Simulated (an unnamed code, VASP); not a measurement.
BeSc2Te4: results and run times by method

The system is a crystal of composition BeSc2Te4. A relaxation of cell and atoms at the r²SCAN+rVV10 level (7 atoms, 4×4×6 k mesh) took 82 min in VASP, with 1 MPI rank on an AMD EPYC (Zen 5).

Starting cell: 7 atoms, space group P4/mmm, edges of 7.035, 7.035 and 3.674 Å, angles of 90°, 25.98 Å³ per atom. Relaxation of cell and atoms, run with VASP 6.6.1. Settings: plane waves to 660 eV with PAW (Be, Sc_sv, Te); a 4×4×6 k mesh; no spin polarisation. r²SCAN+rVV10 took 82 min with 1 MPI rank on an AMD EPYC (Zen 5). Result: relaxed volume 27.10 Å³/atom, no gap.

The time of r²SCAN+rVV10 includes a first relaxation with PBE, which took 14 min.

Starting cell: 7 atoms, space group P1, edges of 7.115, 6.926 and 3.669 Å, angles of 90.6°, 90.4° and 90.9°, 25.83 Å³ per atom. Relaxation of cell and atoms, computed with the unnamed code. Settings: plane waves to 420 eV with PAW; a 4×4×6 k mesh; no spin polarisation; PBEsol. Result: relaxed volume 28.07 Å³/atom, gap 0.50 eV.

Each step of the r²SCAN+rVV10 run was launched with:
    mpirun -np 1 vasp_std > vasp.out

Each time is the wall time of a single run on a host shared with other jobs, which makes it rough. The unnamed code was a development build of December 2026. Gaps are read on the k mesh, which can miss the band edges. Results belong to these settings; their convergence is not shown here.
